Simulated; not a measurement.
# NbB17N18: results and run times by method

The system is a supercell of composition NbB17N18 with a charge of +2 per cell. A run at the HSE06 level (36 atoms, 1×1×1 shifted k mesh) took 18 s, on one NVIDIA H100 GPU and 2 threads of an AMD EPYC 7R13 (Zen 3), building on an earlier run. Every run below took under a minute.

Cell: 36 atoms, edges of 7.465, 7.465 and 6.495 Å, angles of 90°, 90° and 120°, 8.71 Å³ per atom. Single points with forces, run with an electronic-structure code. Settings: a 1×1×1 shifted k mesh; no spin polarisation. Each one ran with one NVIDIA H100 GPU and 2 threads of an AMD EPYC 7R13 (Zen 3).

| Method | Basis | Gap (eV) | Largest force (eV/Å) | Wall time | Notes |
| --- | --- | --- | --- | --- | --- |
| PBE | PAW (an earlier set), 550 eV | 2.38 | 0.025 | 17 s |  |
| r²SCAN | PAW (an earlier set), 500 eV | 2.68 | 0.480 | 20 s |  |
| HSE06 | PAW (an earlier set), 420 eV | 3.60 | 1.080 | 18 s | started from an earlier run; also populations and analysis of states |

No ratio to PBE is drawn for r²SCAN or HSE06, since the runs differ in settings.

Times are wall-clock times, each measured once on a shared host, where other jobs can slow it. Other jobs may have used the GPU too. The times of the program are those of a development build of December 2026. Gaps lie between the cell's highest filled and lowest empty level on the k mesh. The 1×1×1 mesh is coarse, and a denser one would cost more. The results hold for the settings shown, and need not be converged.
